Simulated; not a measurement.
What BLYP and CCSD(T) cost for C2H9BOSi

C2H9BOSi (SMILES CBO[SiH2]C) has 14 atoms, and is taken here as neutral and with spin multiplicity 1. A run at the CCSD(T)/def2-TZVPP level (292 basis functions) needed 3.0 min, on 4 threads of an Intel Xeon Platinum 8259CL (Cascade Lake). Every run below took under five minutes.

Neighbour distances include: Si–O 1.66 Å, Si–C 1.86 Å, B–O 1.35 Å, B–C 1.56 Å. Single points, computed with an electronic-structure code. Each one ran with 4 threads of an Intel Xeon Platinum 8259CL (Cascade Lake).

Method     Basis                       Energy (hartree)  Correlation energy (hartree)  HOMO–LUMO gap (eV)  Dipole (D)  Wall time  Notes
BLYP-D4    def2-TZVPP (292 functions)  −471.31235        –                             5.81                –           2.5 s
revPBE-D4  def2-TZVPP (292 functions)  −471.27944        –                             5.81                –           2.3 s
B97M-V     def2-TZVPP (292 functions)  −471.29805        –                             6.51                –           8.5 s
r²SCAN-D4  def2-TZVPP (292 functions)  −471.24677        –                             6.46                0.94        4.4 s      also forces
BHLYP-D4   def2-TZVPP (292 functions)  −471.29484        –                             10.63               –           3.5 s
HSE06-D4   def2-TZVPP (292 functions)  −471.02318        –                             7.42                –           4.0 s
PBE0-D4    def2-TZVPP (292 functions)  −471.04121        –                             8.21                –           3.6 s
PBE-QIDH   def2-TZVPP (292 functions)  −470.92835        –                             –                   –           7.0 s      9 frozen orbitals
MP2        def2-QZVPP (568 functions)  −470.54413        −0.87166                      –                   –           29 s       9 frozen orbitals
RPA@PBE    def2-TZVPP (292 functions)  −470.99491        −1.39775                      –                   –           6.0 s      9 frozen orbitals
CCSD(T)    def2-TZVPP (292 functions)  −470.55549        −0.90141                      –                   –           3.0 min    9 frozen orbitals

With matching settings and hardware, PBE-QIDH/def2-TZVPP took about 2.9 times as long as BLYP-D4/def2-TZVPP, RPA@PBE/def2-TZVPP about 2.5 times and CCSD(T)/def2-TZVPP about 73 times. No ratio to BLYP-D4/def2-TZVPP is drawn for r²SCAN-D4/def2-TZVPP or MP2/def2-QZVPP, since the runs differ in settings.

The CCSD(T)/def2-TZVPP run was launched with:
    dft run in.yaml --threads 4 --pin off --events-out ev --progress --plain --max-ram 10444MiB

Times are wall-clock times, each measured once on a host shared with other jobs, which makes it rough. The program was a development build of December 2026, and later builds may differ in speed. Unless noted, its times include a search for a lower state from other starts. Results belong to these settings; their convergence is not shown here.
